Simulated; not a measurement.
The cost of calculations on SrTe

The system is a crystal of composition SrTe. A run at the G₀W₀@PBE level (4 atoms, 6×6×2 k mesh) took 20 min, on 2 threads of an Arm Neoverse V2.

Cell: 4 atoms, space group P6_3/mmc, edges of 4.661, 4.661 and 8.107 Å, angles of 90°, 90° and 120°, 38.14 Å³ per atom. Single points, computed with an electronic-structure code. Settings: no spin polarisation.

Method    Basis        k mesh  Gap (eV)  Pressure (GPa)  Wall time  Hardware                                                 Notes
PBE       PAW, 420 eV  6×6×4   1.87      0.2             22 s       2 threads, Intel Xeon at 2.5 GHz (Skylake/Cascade Lake)  also forces, stress and bands on a path
r²SCAN    PAW, 500 eV  6×6×4   2.30      0.0             24 s       2 threads, Intel Xeon at 2.5 GHz (Skylake/Cascade Lake)  also forces, stress and bands on a path
HSE06     PAW, 420 eV  6×6×2   2.63      −0.1            9.9 min    2 threads, Intel Xeon at 2.5 GHz (Skylake/Cascade Lake)  also forces, stress and bands on a path
PBE0      PAW, 420 eV  6×6×2   3.29      −0.1            8.3 min    2 threads, Intel Xeon at 2.5 GHz (Skylake/Cascade Lake)  also forces, stress and bands on a path
G₀W₀@PBE  PAW, 420 eV  6×6×2   3.07      –               20 min     2 threads, Arm Neoverse V2                               573 empty bands; screening to 140 eV; contour deformation

No ratio to PBE is drawn for the higher levels, since the runs differ in hardware or settings. The 3.07 eV of G₀W₀@PBE is a quasiparticle gap; its starting point has 1.87 eV.

Starting cell: 4 atoms, space group P6_3/mmc, edges of 4.670, 4.670 and 8.134 Å, angles of 90°, 90° and 120°, 38.40 Å³ per atom. Relaxations of cell and atoms, run with an electronic-structure code. Settings: a 6×6×4 k mesh; no spin polarisation. Hardware for each run: 2 threads of an Intel Xeon at 2.5 GHz (Skylake/Cascade Lake).

Method  Basis        Relaxed volume (Å³/atom)  Gap (eV)  Wall time  Notes
PBEsol  PAW, 420 eV  36.58                     1.70      28 s       also fields on a grid
r²SCAN  PAW, 500 eV  38.14                     2.30      43 s

No ratio is drawn from the two times, since the runs differ in settings.

The G₀W₀@PBE run was launched with:
    dft run input.yaml --threads 2 --pin off --max-ram 3686MiB --backend cpu --events-out ev --progress --plain --runs-dir out

Times are wall-clock times, each measured once on a host shared with other jobs, which makes it rough. The program was a development build of December 2026, and later builds may differ in speed. Gaps are read on the k mesh, which can miss the band edges. The results hold for the settings shown, and need not be converged.
